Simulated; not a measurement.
# B5 at 11 levels of theory: results, times and hardware

B5 has 5 atoms, and is taken here with a charge of −1 and with spin multiplicity 1. A run at the CCSD(T)/def2-TZVPPD level (185 basis functions) needed 8.0 s, on 4 threads of an AMD EPYC 9R45 (Zen 5), building on an earlier run. Every run below took under ten seconds.

Neighbour distances: B–B 1.60 to 1.74 Å. Single points, run with an electronic-structure code. Settings: no search from other starts. Each one ran with 4 threads of an AMD EPYC 9R45 (Zen 5).

| Method | Basis | Energy (hartree) | Correlation energy (hartree) | HOMO–LUMO gap (eV) | Wall time | Notes |
| --- | --- | --- | --- | --- | --- | --- |
| PBE-D4 | def2-TZVPD (185 functions) | −123.90227 | – | 0.84 | 0.60 s | started from an earlier run |
| revPBE-D4 | def2-TZVPD (185 functions) | −124.08539 | – | 0.88 | 0.60 s | started from an earlier run |
| r²SCAN-D4 | def2-TZVPD (185 functions) | −124.00697 | – | 1.12 | 0.95 s | started from an earlier run |
| HF | 6-31G (45 functions) | −123.05352 | – | 7.03 | 0.10 s |  |
| HSE06-D4 | def2-TZVPD (185 functions) | −123.89812 | – | 1.68 | 0.75 s | started from an earlier run |
| PBE0-D4 | def2-TZVPD (185 functions) | −123.90618 | – | 2.41 | 0.65 s | started from an earlier run |
| ωB97M-V | def2-TZVPD (185 functions) | −124.02037 | – | 5.84 | 3.7 s | started from an earlier run |
| PBE-QIDH | def2-TZVPD (185 functions) | −123.86635 | – | – | 1.1 s | 5 frozen orbitals; started from an earlier run |
| MP2 | def2-TZVPD (185 functions) | −123.68114 | −0.50552 | – | 1.9 s | 5 frozen orbitals; started from an earlier run |
| RPA@PBE | def2-TZVPD (185 functions) | −123.97559 | −0.84023 | – | 1.1 s | 5 frozen orbitals; started from an earlier run |
| CCSD(T) | def2-TZVPPD (185 functions) | −123.73965 | −0.56403 | – | 8.0 s | 5 frozen orbitals; started from an earlier run |

No ratio to PBE-D4/def2-TZVPD is drawn for the higher levels, because of different settings or a start from an earlier run.

The CCSD(T)/def2-TZVPPD run was launched with `dft run in.yaml --threads 4 --pin off --events-out ev --progress --plain --max-ram 3916MiB`.

Times are wall-clock times, each measured once on a shared host, where other jobs can slow it. The program was a development build of December 2026, and later builds may differ in speed. Results belong to these settings; their convergence is not shown here.
